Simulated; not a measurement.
# Timings for CH6BNSi: LDA, CCSD(T) and more

CH6BNSi (SMILES B1CN[SiH2]1) has 10 atoms, and is taken here as neutral and with spin multiplicity 1. A run at the CCSD(T)/def2-TZVPP level (219 basis functions) finished in 78 s, on 2 threads of an Arm Neoverse V2. Every run below took under five minutes.

Neighbour distances include: Si–N 1.73 Å, B–Si 2.02 Å, C–N 1.47 Å, B–C 1.58 Å. Single points, computed with an electronic-structure code. Hardware for each run: 2 threads of an Arm Neoverse V2.

| Method | Basis | Energy (hartree) | Correlation energy (hartree) | HOMO–LUMO gap (eV) | Dipole (D) | Wall time | Notes |
| --- | --- | --- | --- | --- | --- | --- | --- |
| LDA | def2-TZVPP (219 functions) | −408.52843 | – | 2.23 | – | 1.4 s |  |
| revPBE-D4 | def2-TZVPP (219 functions) | −410.74217 | – | 2.45 | – | 2.2 s |  |
| B97M-V | def2-TZVPP (219 functions) | −410.74749 | – | 3.00 | – | 10 s |  |
| r²SCAN-D4 | def2-TZVPP (219 functions) | −410.71610 | – | 2.95 | 1.22 | 6.0 s | also forces |
| HSE06-D4 | def2-TZVPP (219 functions) | −410.53707 | – | 3.92 | – | 3.6 s |  |
| PBE0-D4 | def2-TZVPP (219 functions) | −410.55157 | – | 4.71 | – | 3.1 s |  |
| r²SCANh-D4 | def2-TZVPP (219 functions) | −410.71047 | – | 3.80 | – | 5.5 s |  |
| PBE-QIDH | def2-TZVPP (219 functions) | −410.44145 | – | – | – | 6.0 s | 8 frozen orbitals |
| MP2 | def2-QZVPP (421 functions) | −410.08940 | −0.63328 | – | – | 23 s | 8 frozen orbitals |
| RPA@PBE | def2-TZVPP (219 functions) | −410.42507 | −1.03009 | – | – | 6.5 s | 8 frozen orbitals |
| CCSD(T) | def2-TZVPP (219 functions) | −410.10318 | −0.66195 | – | – | 78 s | 8 frozen orbitals |

With matching settings and hardware, PBE-QIDH/def2-TZVPP took about 4.5 times as long as LDA/def2-TZVPP, RPA@PBE/def2-TZVPP about 4.8 times and CCSD(T)/def2-TZVPP about 57 times. No ratio to LDA/def2-TZVPP is drawn for r²SCAN-D4/def2-TZVPP or MP2/def2-QZVPP, since the runs differ in settings.

The CCSD(T)/def2-TZVPP run was launched with `dft run in.yaml --threads 2 --pin off --events-out ev --progress --plain --max-ram 4352MiB`.

Each time is the wall time of a single run on a host shared with other jobs, which makes it rough. The program was a development build of December 2026, and later builds may differ in speed. Unless noted, its times include a search for a lower state from other starts. Results belong to these settings; their convergence is not shown here.
